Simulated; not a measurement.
# The cost of calculations on AlBiO3

The system is a crystal of composition AlBiO3. A run at the HSE06 level (10 atoms, 4×4×4 k mesh) needed 6.3 min, on 4 threads of an Intel Xeon at 2.5 GHz (Skylake/Cascade Lake).

Cell: 10 atoms, space group R3c, edges of 5.426 Å, angles of 59.3°, 11.13 Å³ per atom. Single points with forces, stress and bands on a path, run with an electronic-structure code. Settings: no spin polarisation. Each one ran with 4 threads of an Intel Xeon at 2.5 GHz (Skylake/Cascade Lake).

| Method | Basis | k mesh | Gap (eV) | Pressure (GPa) | Largest force (eV/Å) | Wall time | Notes |
| --- | --- | --- | --- | --- | --- | --- | --- |
| PBE | PAW, 420 eV | 6×6×6 | 2.99 | 5.8 | 0.380 | 17 s | also fields on a grid |
| r²SCAN | PAW, 500 eV | 6×6×6 | 3.46 | 0.0 | 0.001 | 25 s | also fields on a grid |
| HSE06 | PAW, 420 eV | 4×4×4 | 4.14 | −1.6 | 0.271 | 6.3 min |  |
| PBE0 | PAW, 420 eV | 4×4×4 | 4.83 | −1.6 | 0.262 | 5.4 min |  |

No ratio to PBE is drawn for r²SCAN, HSE06 or PBE0, since the runs differ in settings.

Starting cell: 10 atoms, space group R3c, edges of 5.477 Å, angles of 59.4°, 11.45 Å³ per atom. Relaxations of cell and atoms, computed with an electronic-structure code. Settings: a 6×6×6 k mesh; no spin polarisation. Hardware for each run: 4 threads of an Intel Xeon at 2.5 GHz (Skylake/Cascade Lake).

| Method | Basis | Relaxed volume (Å³/atom) | Gap (eV) | Wall time | Notes |
| --- | --- | --- | --- | --- | --- |
| PBEsol | PAW, 420 eV | 11.01 | 2.82 | 94 s |  |
| r²SCAN | PAW, 500 eV | 11.13 | 3.46 | 2.5 min | also fields on a grid |

No cost ratio is given, since the runs differ in settings.

The HSE06 run was launched with `dft run input.yaml --threads 4 --pin off --max-ram 6451MiB --backend cpu --events-out ev --progress --plain --runs-dir out`.

Times are wall-clock times, each measured once on a shared host, where other jobs can slow it. The times of the program are those of a development build of December 2026. Gaps are read on the k mesh, which can miss the band edges. The results hold for the settings shown, and need not be converged.
